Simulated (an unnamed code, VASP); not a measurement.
# The cost of calculations on Cs3YO3

The system is a crystal of composition Cs3YO3. A relaxation of cell and atoms at the r²SCAN+rVV10 level (7 atoms, 4×4×4 k mesh) finished in 43 min in VASP, with 1 MPI rank on an Intel Xeon Platinum 8259CL (Cascade Lake).

Starting cell: 7 atoms, space group Pm-3m, edges of 5.770 Å, angles of 90°, 27.45 Å³ per atom. Relaxation of cell and atoms, run with VASP 6.6.1. Settings: plane waves to 660 eV with PAW (Cs_sv, O, Y_sv); a 4×4×4 k mesh; no spin polarisation. r²SCAN+rVV10 took 43 min with 1 MPI rank on an Intel Xeon Platinum 8259CL (Cascade Lake). Result: relaxed volume 28.61 Å³/atom, no gap.

The time of r²SCAN+rVV10 includes a first relaxation with PBE, which took 7.3 min.

Starting cell: 7 atoms, space group Pm-3m, edges of 5.874 Å, angles of 90°, 28.95 Å³ per atom. Relaxation of cell and atoms, run with the unnamed code. Further output: fields on a grid. Settings: plane waves to 420 eV with PAW; a 4×4×4 k mesh; no spin polarisation; PBEsol. Result: relaxed volume 27.45 Å³/atom, no gap.

Each step of the r²SCAN+rVV10 run was launched with `mpirun -np 1 vasp_std > vasp.out`.

Each time is the wall time of a single run on a shared host, where other jobs can slow it. The results hold for the settings shown, and need not be converged.
